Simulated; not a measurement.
# C2Cl2N2S2Si at 4 levels of theory: results, times and hardware

C2Cl2N2S2Si has 9 atoms, and is taken here with a charge of +1 and with spin multiplicity 2. A run at the CCSD(T)/def2-SVP level (146 basis functions) needed 18 s, on one NVIDIA H100 GPU and 2 threads of an AMD EPYC 7R13 (Zen 3), building on an earlier run. Every run below took under a minute.

Neighbour distances: Si–Cl 2.04 Å, C–S 1.57 Å, Si–N 1.70 Å, C–N 1.20 Å. Single points, run with an electronic-structure code. Settings: unrestricted; no search from other starts. Each run used one NVIDIA H100 GPU and 2 threads of an AMD EPYC 7R13 (Zen 3).

| Method | Basis | Energy (hartree) | Correlation energy (hartree) | Wall time | Notes |
| --- | --- | --- | --- | --- | --- |
| PBE-D4 | def2-TZVP (309 functions) | −2190.93081 | – | 8.5 s | started from an earlier run |
| CAM-B3LYP-D4 | def2-TZVP (309 functions) | −2191.92953 | – | 10 s | started from an earlier run |
| PBE0-D4 | def2-TZVP (309 functions) | −2191.06192 | – | 9.5 s |  |
| CCSD(T) | def2-SVP (146 functions) | −2187.92005 | −1.22674 | 18 s | 29 frozen orbitals; started from an earlier run |

No ratio to PBE-D4/def2-TZVP is drawn for CAM-B3LYP-D4/def2-TZVP, PBE0-D4/def2-TZVP or CCSD(T)/def2-SVP, because of different settings or a start from an earlier run. ⟨S²⟩ of the unrestricted determinant reaches 0.94, against 0.75 for a pure spin state.

The CCSD(T)/def2-SVP run was launched with `dft run in.yaml --threads 2 --pin off --events-out ev --progress --plain --max-ram 32768MiB --backend cuda --devices 0, --max-vram 18GiB`.

Times are wall-clock times, each measured once on a host shared with other jobs, which makes it rough. Other jobs may have used the GPU too. The program was a development build of December 2026, and later builds may differ in speed. Results belong to these settings; their convergence is not shown here.
